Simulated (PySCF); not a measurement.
# Timings for SiH5O4: M06-L and ωB97X

SiH5O4 (SMILES O[SiH-](O)(O)O) has 10 atoms, and is taken here with a charge of −1 and with spin multiplicity 1. A run at the ωB97X-D3(BJ)/ma-def2-SVP level (119 basis functions) finished in 1.7 s in PySCF, on 1 thread of an AMD EPYC 9R45 (Zen 5).

Neighbour distances: Si–O 1.72 to 1.77 Å, Si–H 1.58 Å, O–H 0.96 Å. Single points, computed with PySCF 2.14.0 (with in-house routines). Settings: density fitting. Hardware for each run: 1 thread of an AMD EPYC 9R45 (Zen 5).
- M06-L (6-31G, 59 functions; continuum solvent, dimethylsulfoxide): 1.6 s; energy −593.45912 hartree, HOMO–LUMO gap 8.13 eV
- ωB97X-D3(BJ) (ma-def2-SVP, 119 functions; continuum solvent, ethanol): 1.7 s; energy −593.46923 hartree, HOMO–LUMO gap 10.94 eV

No cost ratio is given, since the runs differ in settings.

Each time is the wall time of a single run on a host shared with other jobs, which makes it rough. Results belong to these settings; their convergence is not shown here.
